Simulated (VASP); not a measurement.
# Co2CuS4 at 3 levels of theory: results, times and hardware

The system is a crystal of composition Co2CuS4. A run at the r²SCAN level (14 atoms, 5×5×5 k mesh) finished in 17 min in VASP, with 1 MPI rank on an AMD EPYC (Zen 5).

Cell: 14 atoms, space group Fd-3m, edges of 6.692 Å, angles of 60°, 15.14 Å³ per atom. Single points with forces and stress, run with VASP 6.6.1.

| Method | Basis | k mesh | Gap (eV) | Pressure (GPa) | Largest force (eV/Å) | Wall time | Hardware | Notes |
| --- | --- | --- | --- | --- | --- | --- | --- | --- |
| PBE+U | PAW (Co, Cu, S), 600 eV | 3×3×3 | none | −0.3 | 1.708 | 6.5 min | 1 MPI rank, Intel Xeon Platinum 8375C (Ice Lake) | U = 3.3 eV on Co; spin-polarised; also populations and fields on a grid |
| PBEsol | PAW (Co, Cu, S), 600 eV | 5×5×5 | none | −6.8 | 1.918 | 18 min | 1 MPI rank, AMD EPYC (Zen 5) | spin-polarised; also populations |
| r²SCAN | PAW (Co, Cu, S), 660 eV | 5×5×5 | none | −2.9 | 1.723 | 17 min | 1 MPI rank, AMD EPYC (Zen 5) | no spin polarisation; also fields on a grid |

No ratio to PBE+U is drawn for r²SCAN, since the runs differ in hardware and settings. The forces show that the atoms are well away from equilibrium. The time of r²SCAN includes a first step with PBE, which took 4.7 min.

Each step of the r²SCAN run was launched with `mpirun -np 1 vasp_std > vasp.out`.

Each time is the wall time of a single run on a host shared with other jobs, which makes it rough. Some runs may not have reached the lowest state. The results hold for the settings shown, and need not be converged.
